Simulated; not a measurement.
# The cost of calculations on C3H9BO

C3H9BO has 14 atoms, and is taken here with a charge of +1 and with spin multiplicity 2. A run at the CCSD(T)/def2-TZVPP level (281 basis functions) finished in 34 s, on one NVIDIA H100 GPU and 2 threads of an AMD EPYC 7R13 (Zen 3).

Neighbour distances include: C–O 1.23 Å, B–O 1.59 Å, C–C 1.48 Å, C–H 1.09 to 1.10 Å. Single points, run with an electronic-structure code. Settings: unrestricted. Each one ran with one NVIDIA H100 GPU and 2 threads of an AMD EPYC 7R13 (Zen 3).

| Method | Basis | Energy (hartree) | Correlation energy (hartree) | Wall time | Notes |
| --- | --- | --- | --- | --- | --- |
| PBE-D4 | def2-TZVPP (281 functions) | −219.23571 | – | 3.6 s |  |
| r²SCAN-D4 | def2-TZVPP (281 functions) | −219.39037 | – | 5.5 s |  |
| B3LYP-D4 | def2-TZVPP (281 functions) | −219.53964 | – | 5.5 s |  |
| PBE0-D4 | def2-TZVPP (281 functions) | −219.24966 | – | 4.7 s |  |
| ωB97M-V | def2-TZVPP (281 functions) | −219.39084 | – | 12 s |  |
| B2PLYP | def2-TZVPP (281 functions) | −219.31037 | – | 13 s | 5 frozen orbitals |
| MP2 | def2-QZVPP (555 functions) | −219.01000 | −0.89102 | 14 s | 5 frozen orbitals |
| CCSD(T) | def2-TZVPP (281 functions) | −219.03144 | −0.92309 | 34 s | 5 frozen orbitals |

No ratio to PBE-D4/def2-TZVPP is drawn for the higher levels, because of different settings or searches for a lower state. The T1 diagnostic reaches 0.059, so coupled cluster is less dependable here than usual.

The CCSD(T)/def2-TZVPP run was launched with `dft run in.yaml --threads 2 --pin off --events-out ev --progress --plain --max-ram 22528MiB --backend cuda --devices 0, --max-vram 18GiB`.

Times are wall-clock times, each measured once on a shared host, where other jobs can slow it. Other jobs may have used the GPU too. The times of the program are those of a development build of December 2026. Unless noted, its times include a search for a lower state from other starts. Results belong to these settings; their convergence is not shown here.
